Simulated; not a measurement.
MoO3Cl at 3 levels of theory: results, times and hardware

MoO3Cl has 5 atoms, and is taken here as neutral and with spin multiplicity 2. A run at the PBE0-D4/def2-TZVPD level (206 basis functions) finished in 16 s, on 4 threads of an Arm Neoverse V1, building on an earlier run. Every run below took under a minute.

Neighbour distances: Mo–Cl 2.37 Å, Mo–O 1.73 Å. Single points, run with an electronic-structure code. Settings: def2-TZVPD (206 functions); unrestricted; no search from other starts; core potential; started from an earlier run. Hardware for each run: 4 threads of an Arm Neoverse V1.

Method     Energy (hartree)  Wall time
PBE-D4     −753.95364        23 s
r²SCAN-D4  −754.21740        31 s
PBE0-D4    −753.88095        16 s

No ratio to PBE-D4 is drawn for r²SCAN-D4 or PBE0-D4, because of a start from an earlier run.

The PBE0-D4 run was launched with:
    dft run in.yaml --threads 4 --pin off --events-out ev --progress --plain --max-ram 3916MiB

Each time is the wall time of a single run on a shared host, where other jobs can slow it. The program was a development build of December 2026, and later builds may differ in speed. Results belong to these settings; their convergence is not shown here.
